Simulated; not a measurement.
# Timings for CBrCl3: HF and r²SCAN

CBrCl3 has 5 atoms, and is taken here as neutral and with spin multiplicity 1. A run at the r²SCAN-D4/def2-SVP level (100 basis functions) took 3.9 s, on 1 thread of an Arm Neoverse V2. Every run below took under ten seconds.

Neighbour distances: Br–Cl 2.63 Å, Cl–Cl 2.33 Å, C–Cl 1.56 to 1.65 Å. Single points, computed with an electronic-structure code. Hardware for each run: 1 thread of an Arm Neoverse V2.
- r²SCAN-D4 (def2-SVP, 100 functions; no search from other starts): 3.9 s; energy −3991.75726 hartree
- HF (STO-3G, 50 functions): 1.0 s; energy −3945.34732 hartree

No ratio is drawn from the two times, since the runs differ in settings.

The r²SCAN-D4/def2-SVP run was launched with `dft run input.yaml --threads 1 --pin off --max-ram 2610MiB --events-out events.jsonl --progress --plain --runs-dir runs`.

Times are wall-clock times, each measured once on a host shared with other jobs, which makes it rough. The times of the program are those of a development build of December 2026. Unless noted, its times include a search for a lower state from other starts. Results belong to these settings; their convergence is not shown here.
